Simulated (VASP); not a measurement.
Ga4TeO: results and run times by method

The system is a crystal of composition Ga4TeO. A run at the r²SCAN level (6 atoms, 6×6×10 k mesh) needed 23 min in VASP, with 1 MPI rank on an Intel Xeon.

Cell: 6 atoms, space group Cmmm, edges of 6.568, 6.568 and 3.251 Å, angles of 90°, 90° and 108.6°, 22.16 Å³ per atom. Single points with forces and stress, computed with VASP 6.6.1. Settings: a 6×6×10 k mesh; no spin polarisation. Each one ran with 1 MPI rank on an Intel Xeon.

Method  Basis                      Gap (eV)  Pressure (GPa)  Largest force (eV/Å)  Wall time  Notes
PBE     PAW (Ga_d, O, Te), 600 eV  none      −0.1            0.004                 8.1 min
r²SCAN  PAW (Ga_d, O, Te), 660 eV  none      −2.4            0.264                 23 min     also fields on a grid

No cost ratio is given, since the runs differ in settings. The time of r²SCAN includes a first step with PBE, which took 7.7 min.

Each step of the r²SCAN run was launched with:
    mpirun -np 1 vasp_std > vasp.out

Each time is the wall time of a single run on a host shared with other jobs, which makes it rough. The results hold for the settings shown, and need not be converged.
